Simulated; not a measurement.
# Timings for Be5Se4: PBE, PBE0 and more

Be5Se4 has 9 atoms, and is taken here as neutral and with spin multiplicity 3, which need not be its ground state. A run at the PBE0-D4/def2-TZVP level (287 basis functions) needed 36 s, on 4 threads of an Arm Neoverse V2. Every run below took under a minute.

Neighbour distances: Be–Se 2.03 to 2.04 Å, Be–Be 2.05 Å. Single points, run with an electronic-structure code. Settings: def2-TZVP (287 functions); unrestricted; no search from other starts. Each one ran with 4 threads of an Arm Neoverse V2.
- PBE-D4 (started from an earlier run): 16 s; energy −9678.61558 hartree
- r²SCAN-D4 (started from an earlier run): 37 s; energy −9680.12479 hartree
- PBE0-D4: 36 s; energy −9678.95240 hartree

No ratio to PBE-D4 is drawn for r²SCAN-D4 or PBE0-D4, because of different settings or a start from an earlier run.

The PBE0-D4 run was launched with `dft run in.yaml --threads 4 --pin off --events-out ev --progress --plain --max-ram 4787MiB`.

Times are wall-clock times, each measured once on a shared host, where other jobs can slow it. The program was a development build of December 2026, and later builds may differ in speed. The results hold for the settings shown, and need not be converged.
